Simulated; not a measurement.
# Timings for In2H6S2: BLYP, CCSD(T) and more

In2H6S2 (SMILES [SH+]1[InH2-][SH+][InH2-]1) has 10 atoms, and is taken here as neutral and with spin multiplicity 1. A run at the CCSD(T)/def2-TZVPP level (268 basis functions) finished in 81 s, on 4 threads of an Intel Xeon 6975P-C (Granite Rapids). Every run below took under five minutes.

Neighbour distances: In–S 2.60 Å, In–H 1.71 Å, S–H 1.34 Å. Single points, computed with an electronic-structure code. Settings: core potential. Hardware for each run: 4 threads of an Intel Xeon 6975P-C (Granite Rapids).

| Method | Basis | Energy (hartree) | Correlation energy (hartree) | HOMO–LUMO gap (eV) | Dipole (D) | Wall time | Notes |
| --- | --- | --- | --- | --- | --- | --- | --- |
| BLYP-D4 | def2-TZVPP (268 functions) | −1180.26214 | – | 5.08 | – | 1.7 s |  |
| revPBE-D4 | def2-TZVPP (268 functions) | −1180.32928 | – | 5.24 | – | 1.5 s |  |
| B97M-V | def2-TZVPP (268 functions) | −1180.17009 | – | 5.67 | – | 5.5 s |  |
| r²SCAN-D4 | def2-TZVPP (268 functions) | −1180.44801 | – | 5.81 | 1.38 | 3.2 s | also forces |
| HSE06-D4 | def2-TZVPP (268 functions) | −1180.06384 | – | 6.23 | – | 2.9 s |  |
| PBE0-D4 | def2-TZVPP (268 functions) | −1180.08281 | – | 6.97 | – | 2.6 s |  |
| r²SCANh-D4 | def2-TZVPP (268 functions) | −1180.41718 | – | 6.44 | – | 3.6 s |  |
| PBE-QIDH | def2-TZVPP (268 functions) | −1179.49675 | – | – | – | 4.6 s | 18 frozen orbitals |
| MP2 | def2-QZVPP (484 functions) | −1178.47198 | −1.37890 | – | – | 15 s | 18 frozen orbitals |
| RPA@PBE | def2-TZVPP (268 functions) | −1178.51806 | −1.52755 | – | – | 4.5 s | 18 frozen orbitals |
| CCSD(T) | def2-TZVPP (268 functions) | −1178.11377 | −1.04603 | – | – | 81 s | 18 frozen orbitals |

On like hardware and at like settings, PBE-QIDH/def2-TZVPP took about 2.7 times as long as BLYP-D4/def2-TZVPP, RPA@PBE/def2-TZVPP about 2.6 times and CCSD(T)/def2-TZVPP about 47 times. No ratio to BLYP-D4/def2-TZVPP is drawn for r²SCAN-D4/def2-TZVPP or MP2/def2-QZVPP, since the runs differ in settings.

The CCSD(T)/def2-TZVPP run was launched with `dft run in.yaml --threads 4 --pin off --events-out ev --progress --plain --max-ram 11315MiB`.

Each time is the wall time of a single run on a shared host, where other jobs can slow it. The program was a development build of December 2026, and later builds may differ in speed. Unless noted, its times include a search for a lower state from other starts. Results belong to these settings; their convergence is not shown here.
